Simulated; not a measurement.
# How long does HSE06 take for GaAl47O72?

The system is a supercell of composition GaAl47O72. A run at the HSE06 level (120 atoms, 1×1×1 shifted k mesh) needed 10 min, on 7 threads of an Arm Neoverse V2.

Cell: 120 atoms, edges of 9.548, 9.548 and 13.014 Å, angles of 90°, 90° and 120°, 8.56 Å³ per atom. Single points with forces, populations and analysis of states, run with an electronic-structure code. Settings: a 1×1×1 shifted k mesh; no spin polarisation; symmetry off.

| Method | Basis | Gap (eV) | Largest force (eV/Å) | Wall time | Hardware |
| --- | --- | --- | --- | --- | --- |
| PBE | PAW, 420 eV | 6.86 | 0.108 | 3.5 s | 1 × NVIDIA H100 + 4 threads, AMD EPYC 7R13 (Zen 3) |
| r²SCAN | PAW, 500 eV | 7.71 | 0.064 | 6.1 s | 1 × NVIDIA H100 + 4 threads, AMD EPYC 7R13 (Zen 3) |
| HSE06 | PAW, 420 eV | 8.83 | 0.054 | 10 min | 7 threads, Arm Neoverse V2 |

No ratio to PBE is drawn for r²SCAN or HSE06, since the runs differ in hardware or settings. From PBE to HSE06 the gap goes from 6.86 to 8.83 eV.

The r²SCAN run was launched with `dft run in.yaml --threads 4 --pin off --max-ram 42750MiB --runs-dir r --events-out ev --progress --plain --backend cuda --devices 0, --max-vram 37GiB`.

Each time is the wall time of a single run on a host shared with other jobs, which makes it rough. Other jobs may have used the GPU too. The times of the program are those of a development build of December 2026. Gaps lie between the cell's highest filled and lowest empty level on the k mesh. The 1×1×1 mesh is coarse, and a denser one would cost more. Results belong to these settings; their convergence is not shown here.
